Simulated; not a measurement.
# How long does B3LYP take for BNHClF?

BNHClF (SMILES [NH-]B(F)Cl) has 5 atoms, and is taken here with a charge of −1 and with spin multiplicity 1. A geometry optimisation at the B3LYP-D4/def2-TZVPD level (169 basis functions) finished in 50 s, on 1 thread of an Intel Xeon Platinum 8259CL (Cascade Lake). Every run below took under a minute.

Neighbour distances at the start: B–Cl 1.90 Å, B–F 1.41 Å, B–N 1.35 Å, N–H 1.03 Å. Geometry optimisation, run with an electronic-structure code. Settings: def2-TZVPD (169 functions). B3LYP-D4 took 50 s on 1 thread of an Intel Xeon Platinum 8259CL (Cascade Lake). Result: energy −640.53378 hartree.

Neighbour distances at the start: B–Cl 1.82 Å, B–F 1.40 Å, B–N 1.33 Å, N–H 1.01 Å. Geometry optimisation, run with an electronic-structure code. Settings: def2-SVP (65 functions). PBE-D4 took 16 s on 1 thread of an Arm Neoverse V1. Result: energy −639.73083 hartree.

The B3LYP-D4/def2-TZVPD run was launched with `dft run input.yaml --threads 1 --pin off --max-ram 2048MiB --backend cpu --events-out ev --progress --plain --runs-dir out`.

Each time is the wall time of a single run on a shared host, where other jobs can slow it. The program was a development build of December 2026, and later builds may differ in speed. Unless noted, its times include a search for a lower state from other starts. The results hold for the settings shown, and need not be converged.
